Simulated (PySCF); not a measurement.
# C2H7BNP at 4 levels of theory: results, times and hardware

C2H7BNP (SMILES CC#[N+][BH2-]P) has 12 atoms, and is taken here as neutral and with spin multiplicity 1. An NMR calculation at the B3LYP/pcSseg-2 level (285 basis functions) finished in 36 s in PySCF, on 1 thread of an Arm Neoverse V1. Every run below took under five minutes.

Neighbour distances include: B–P 1.98 Å, C–N 1.15 Å, C–C 1.45 Å, B–N 1.52 Å. NMR calculations, computed with PySCF 2.14.0 (with in-house routines). Settings: pcSseg-2 (285 functions); density fitting.

| Method | Mean C shielding (ppm) | Mean H shielding (ppm) | HOMO–LUMO gap (eV) | Wall time | Hardware |
| --- | --- | --- | --- | --- | --- |
| BLYP | 115.0 | 29.23 | 3.46 | 45 s | 1 thread, Arm Neoverse V1 |
| PBE | 118.9 | 29.01 | 3.51 | 48 s | 1 thread, Arm Neoverse V1 |
| B3LYP | 118.0 | 29.30 | 4.98 | 36 s | 1 thread, Arm Neoverse V1 |
| PBE0 | 122.2 | 29.15 | 5.42 | 67 s | 1 thread, Arm Neoverse N1 |

With matching settings and hardware, B3LYP took about 0.76 times as long as PBE. A ratio under one can come from fewer iterations or a quieter host. No ratio to PBE is drawn for PBE0, since the runs differ in hardware.

Times are wall-clock times, each measured once on a shared host, where other jobs can slow it. The results hold for the settings shown, and need not be converged.
